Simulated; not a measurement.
# The cost of calculations on GeH3BrClF

GeH3BrClF has 7 atoms, and is taken here as neutral and with spin multiplicity 1. A geometry optimisation at the B3LYP/def2-SVP level (111 basis functions) needed 11 s, on 4 threads of an Intel Xeon Platinum 8488C (Sapphire Rapids). Every run below took under a minute.

Neighbour distances at the start: Ge–Br 2.38 Å, Ge–F 1.74 Å, Ge–H 1.53 Å, Cl–H 1.33 Å. No bond of normal length joins GeH2BrF and HCl, which come within 2.75 Å. Geometry optimisation, computed with an electronic-structure code. Settings: def2-SVP (111 functions). B3LYP took 11 s on 4 threads of an Intel Xeon Platinum 8488C (Sapphire Rapids). Result: energy −5212.36788 hartree, dipole 1.18 D.

Neighbour distances at the start: Ge–Br 2.38 Å, Ge–F 1.75 Å, Ge–H 1.54 Å, Cl–H 1.34 Å. No bond of normal length joins GeH2BrF and HCl, which come within 2.75 Å. Geometry optimisation, run with an electronic-structure code. Settings: def2-SVP (111 functions). PBE-D4 took 45 s on 2 threads of an Arm Neoverse V1. Result: energy −5211.29370 hartree, dipole 4.16 D.

The B3LYP run was launched with `dft run input.yaml --threads 4 --pin off --max-ram 5120MiB --backend cpu --events-out ev --progress --plain --runs-dir out`.

Each time is the wall time of a single run on a shared host, where other jobs can slow it. The times of the program are those of a development build of December 2026. Unless noted, its times include a search for a lower state from other starts. Results belong to these settings; their convergence is not shown here.
